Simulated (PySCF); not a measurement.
# Timings for C5H10N2Si: B97-D, PBE0 and more

C5H10N2Si (SMILES C#C[SiH]1NCCN1C) has 18 atoms, and is taken here as neutral and with spin multiplicity 1. An NMR calculation at the PBE0/pcSseg-1 level (193 basis functions) needed 58 s in PySCF, on 1 thread of an Intel Xeon Platinum 8488C (Sapphire Rapids). Every run below took under five minutes.

Neighbour distances include: Si–N 1.72 Å, Si–C 1.86 Å, C–N 1.43 to 1.45 Å, C–C 1.20 to 1.53 Å. NMR calculations, computed with PySCF 2.14.0 (with in-house routines). Settings: density fitting. Hardware for each run: 1 thread of an Intel Xeon Platinum 8488C (Sapphire Rapids).
- B97-D (ANO-RCC-VDZP, 166 functions): 1.9 min; mean C shielding 125.4 ppm, mean H shielding 28.91 ppm, HOMO–LUMO gap 3.91 eV
- B3LYP (STO-3G, 54 functions; also field gradients): 6.7 s; mean C shielding 179.7 ppm, mean H shielding 31.63 ppm, HOMO–LUMO gap 7.15 eV
- PBE0 (pcSseg-1, 193 functions; also field gradients): 58 s; mean C shielding 121.1 ppm, mean H shielding 28.89 ppm, HOMO–LUMO gap 6.01 eV

No ratio to B97-D/ANO-RCC-VDZP is drawn for B3LYP/STO-3G or PBE0/pcSseg-1, since the runs differ in settings.

Each time is the wall time of a single run on a host shared with other jobs, which makes it rough. The results hold for the settings shown, and need not be converged.
